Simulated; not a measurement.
# CH4LiS at 6 levels of theory: results, times and hardware

CH4LiS has 7 atoms, and is taken here with a charge of +1 and with spin multiplicity 1. A run at the CCSD(T)/def2-TZVPP level (148 basis functions) took 11 s, on 2 threads of an Arm Neoverse V2.

Neighbour distances: Li–S 2.40 Å, S–H 1.35 Å, C–H 1.12 Å. No bond of normal length joins LiH2S and CH2, which come within 2.24 Å. Single points, run with an electronic-structure code. Settings: def2-TZVPP (148 functions). Each run used 2 threads of an Arm Neoverse V2.

| Method | Energy (hartree) | Correlation energy (hartree) | HOMO–LUMO gap (eV) | Wall time | Notes |
| --- | --- | --- | --- | --- | --- |
| PBE-D4 | −445.60992 | – | – | 1.1 s |  |
| r²SCAN-D4 | −445.80426 | – | – | 2.3 s |  |
| B3LYP-D4 | −445.90830 | – | – | 1.4 s |  |
| PBE0-D4 | −445.65576 | – | 3.65 | 1.2 s |  |
| ωB97M-V | −445.81258 | – | – | 4.7 s |  |
| CCSD(T) | −445.30152 | −0.42964 | – | 11 s | 6 frozen orbitals |

On like hardware and at like settings, r²SCAN-D4 took about 2.2 times as long as PBE-D4, ωB97M-V about 4.5 times and CCSD(T) about 10 times.

The CCSD(T) run was launched with `dft run in.yaml --threads 2 --pin off --events-out ev --progress --plain --max-ram 4352MiB`.

Times are wall-clock times, each measured once on a shared host, where other jobs can slow it. The times of the program are those of a development build of December 2026. Unless noted, its times include a search for a lower state from other starts. The results hold for the settings shown, and need not be converged.
